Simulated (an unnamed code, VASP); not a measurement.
# Mg8Se8 at 3 levels of theory: results, times and hardware

The system is a slab of composition Mg8Se8. A run at the HSE06 level (16 atoms, 4×3×1 k mesh) needed 16 min in VASP, on one NVIDIA H100 GPU and 4 MPI ranks on an AMD EPYC 7R13 (Zen 3).

Cell: 16 atoms, edges of 3.854, 5.450 and 26.487 Å, angles of 90°. Single points with forces and stress, computed with VASP 6.6.1. Settings: plane waves to 520 eV with PAW (Mg, Se); no spin polarisation.
- PBEsol (6×4×1 mesh): 8.8 min with 1 MPI rank on an Intel Xeon (Emerald Rapids); gap 1.16 eV, largest force 0.027 eV/Å
- HSE06 (4×3×1 mesh; PRECFOCK = Fast): 16 min on one NVIDIA H100 GPU and 4 MPI ranks on an AMD EPYC 7R13 (Zen 3); gap 2.05 eV, largest force 0.081 eV/Å

No cost ratio is given, since the runs differ in hardware and settings. The time of HSE06 includes a first step with PBE, which took 71 s. A busy host probably lengthened the run of HSE06.

Another structure of this composition, at the start: 16 atoms, edges of 3.857, 5.455 and 27.501 Å, angles of 90°. Relaxation of the atoms, computed with the unnamed code. Settings: plane waves to 500 eV with PAW (an earlier set); an 8×6×1 k mesh; no spin polarisation; r²SCAN+rVV10. Result: gap 1.75 eV.

Each step of the HSE06 run was launched with `mpirun -np 4 vasp_std > vasp.out`.

Each time is the wall time of a single run on a host shared with other jobs, which makes it rough. Other jobs may have used the GPU too. Gaps lie between the cell's highest filled and lowest empty level on the k mesh. The results hold for the settings shown, and need not be converged.
